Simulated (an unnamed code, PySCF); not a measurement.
# How long does CCSD(T) take for C5H9BrSi?

C5H9BrSi (SMILES C[Si]1(Br)CC=CC1) has 16 atoms, and is taken here as neutral and with spin multiplicity 1. A run at the CCSD(T)/def2-SVP level (165 basis functions) needed 64 s in the unnamed code, on 4 threads of an Arm Neoverse V1.

Neighbour distances: Si–Br 2.25 Å, Si–C 1.87 to 1.89 Å, C–C 1.34 to 1.51 Å, C–H 1.10 to 1.11 Å. Single points, computed with the unnamed code. Each one ran with 4 threads of an Arm Neoverse V1.

| Method | Basis | Energy (hartree) | Correlation energy (hartree) | Wall time | Notes |
| --- | --- | --- | --- | --- | --- |
| MP2 | def2-TZVPP (371 functions) | −3057.30232 | −1.22741 | 14 s | 19 frozen orbitals |
| CCSD(T) | def2-SVP (165 functions) | −3056.54932 | −1.10756 | 64 s | 19 frozen orbitals |

No ratio is drawn from the two times, since the runs differ in settings.

Another geometry was used too. Neighbour distances: Si–Br 2.25 Å, Si–C 1.89 to 1.90 Å, C–C 1.32 to 1.50 Å, C–H 1.08 to 1.09 Å. TDDFT calculation with polarisability, computed with PySCF 2.14.0 (with in-house routines). Settings: def2-SVPD (237 functions); density fitting; PBE0 (6 singlets and 2 triplets). Result: lowest singlet excitation 6.48 eV, HOMO–LUMO gap 7.57 eV.

Neighbour distances: Si–Br 2.25 Å, Si–C 1.89 to 1.90 Å, C–C 1.32 to 1.50 Å, C–H 1.08 to 1.09 Å. Single point, run with the unnamed code. Settings: def2-SVP (165 functions); no search from other starts. r²SCAN-D4 took 2.8 s on 4 threads of an Arm Neoverse V1. Result: energy −3058.95838 hartree.

The CCSD(T)/def2-SVP run was launched with `dft run input.yaml --threads 4 --pin off --max-ram 7830MiB --events-out events.jsonl --progress --plain --runs-dir runs`.

Times are wall-clock times, each measured once on a shared host, where other jobs can slow it. The times of the unnamed code are those of a development build of December 2026. Unless noted, its times include a search for a lower state from other starts. The results hold for the settings shown, and need not be converged.
